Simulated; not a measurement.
# How long does ωB97 take for C3H6S?

C3H6S (SMILES CC=CS) has 10 atoms, and is taken here as neutral and with spin multiplicity 3, which need not be its ground state. A run at the ωB97/6-31G level (52 basis functions) needed 14 s, on 2 threads of an Arm Neoverse V2.

Neighbour distances: C–S 1.75 Å, C–C 1.33 to 1.49 Å, S–H 1.34 Å, C–H 1.09 Å. Single points, run with an electronic-structure code. Each run used 2 threads of an Arm Neoverse V2.

| Method | Basis | Energy (hartree) | Wall time | Notes |
| --- | --- | --- | --- | --- |
| wPBEh | aug-cc-pVDZ (150 functions) | −515.71542 | 9.0 s | unrestricted |
| ωB97 | 6-31G (52 functions) | −515.82045 | 14 s | restricted open-shell |

No cost ratio is given, since the runs differ in settings.

The ωB97/6-31G run was launched with `dft run in.yaml --threads 2 --pin off --events-out ev --progress --plain --max-ram 4352MiB`.

Times are wall-clock times, each measured once on a host shared with other jobs, which makes it rough. The program was a development build of December 2026, and later builds may differ in speed. Unless noted, its times include a search for a lower state from other starts. Results belong to these settings; their convergence is not shown here.
